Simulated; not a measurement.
How long does PBE0 take for C2H6AuS2?

C2H6AuS2 has 11 atoms, and is taken here as neutral and with spin multiplicity 2. A run at the PBE0-D4/def2-SVPD level (177 basis functions) took 3.7 s, on 8 threads of an Arm Neoverse V1. Every run below took under five minutes.

Neighbour distances: Au–S 2.24 Å, C–S 1.81 Å, C–H 1.09 Å. Single points, run with an electronic-structure code. Settings: unrestricted; core potential. Hardware for each run: 8 threads of an Arm Neoverse V1.

Method     Basis                      Energy (hartree)  Wall time  Notes
LDA        def2-TZVPPD                −1008.36978       6.0 s
PBE-D4     def2-TZVPPD                −1011.65454       17 s
r²SCAN-D4  def2-TZVPPD                −1012.01386       16 s
B3LYP-D4   def2-TZVPPD                −1012.15166       10 s
PBE0-D4    def2-SVPD (177 functions)  −1011.30443       3.7 s
ωB97M-V    def2-TZVPPD                −1011.84871       74 s
B2PLYP     def2-TZVPPD                −1011.57621       24 s       12 frozen orbitals

No ratio to PBE-D4/def2-TZVPPD is drawn for the higher levels, because of different settings or searches for a lower state.

The PBE0-D4/def2-SVPD run was launched with:
    dft run input.yaml --threads 8 --pin off --max-ram 22528MiB --backend cpu --events-out ev --progress --plain --runs-dir out

Each time is the wall time of a single run on a shared host, where other jobs can slow it. The program was a development build of December 2026, and later builds may differ in speed. Unless noted, its times include a search for a lower state from other starts. Results belong to these settings; their convergence is not shown here.
